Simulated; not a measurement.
# GaBNH5 at 2 levels of theory: results, times and hardware

GaBNH5 (SMILES B=[NH+][GaH3-]) has 8 atoms, and is taken here as neutral and with spin multiplicity 1. A run at the r²SCAN-D4/def2-SVP level (85 basis functions) needed 2.1 s, on 1 thread of an Arm Neoverse V1.

Neighbour distances include: Ga–N 2.22 Å, B–N 1.26 Å, Ga–H 1.55 Å, N–H 1.00 Å. Single points, computed with an electronic-structure code. Hardware for each run: 1 thread of an Arm Neoverse V1.

| Method | Basis | Energy (hartree) | HOMO–LUMO gap (eV) | Wall time | Notes |
| --- | --- | --- | --- | --- | --- |
| r²SCAN-D4 | def2-SVP (85 functions) | −2007.06545 | 4.52 | 2.1 s | no search from other starts |
| HF | STO-3G (33 functions) | −1981.86737 | – | 0.22 s |  |

No cost ratio is given, since the runs differ in settings.

The r²SCAN-D4/def2-SVP run was launched with `dft run input.yaml --threads 1 --pin off --max-ram 2610MiB --events-out events.jsonl --progress --plain --runs-dir runs`.

Times are wall-clock times, each measured once on a host shared with other jobs, which makes it rough. The program was a development build of December 2026, and later builds may differ in speed. Unless noted, its times include a search for a lower state from other starts. The results hold for the settings shown, and need not be converged.
